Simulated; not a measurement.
# What BLYP and PBE0 cost for BH4SOCl

BH4SOCl has 8 atoms, and is taken here as neutral and with spin multiplicity 1. A geometry optimisation at the PBE0/def2-SVP level (84 basis functions) needed 18 s, on 2 threads of an AMD EPYC 7R43 (Zen 3).

Neighbour distances at the start include: B–Cl 1.76 Å, B–S 1.86 Å, S–H 1.35 Å, O–H 0.96 to 0.98 Å. No bond of normal length joins BH2SCl and H2O, which come within 2.56 Å. Geometry optimisation, run with an electronic-structure code. Settings: def2-SVP (84 functions). PBE0 took 18 s on 2 threads of an AMD EPYC 7R43 (Zen 3). Result: energy −960.18917 hartree, dipole 4.20 D.

Neighbour distances at the start include: B–Cl 1.77 Å, B–S 1.87 Å, S–H 1.36 Å, O–H 0.98 to 1.00 Å. No bond of normal length joins BH2SCl and H2O, which come within 2.57 Å. Geometry optimisation, run with an electronic-structure code. Settings: 6-31G* (76 functions). BLYP took 43 s on 1 thread of an Arm Neoverse V2. Result: energy −960.83921 hartree, dipole 4.41 D.

The PBE0/def2-SVP run was launched with `dft run input.yaml --threads 2 --pin off --max-ram 3072MiB --backend cpu --events-out ev --progress --plain --runs-dir out`.

Times are wall-clock times, each measured once on a host shared with other jobs, which makes it rough. The times of the program are those of a development build of December 2026. Unless noted, its times include a search for a lower state from other starts. The results hold for the settings shown, and need not be converged.
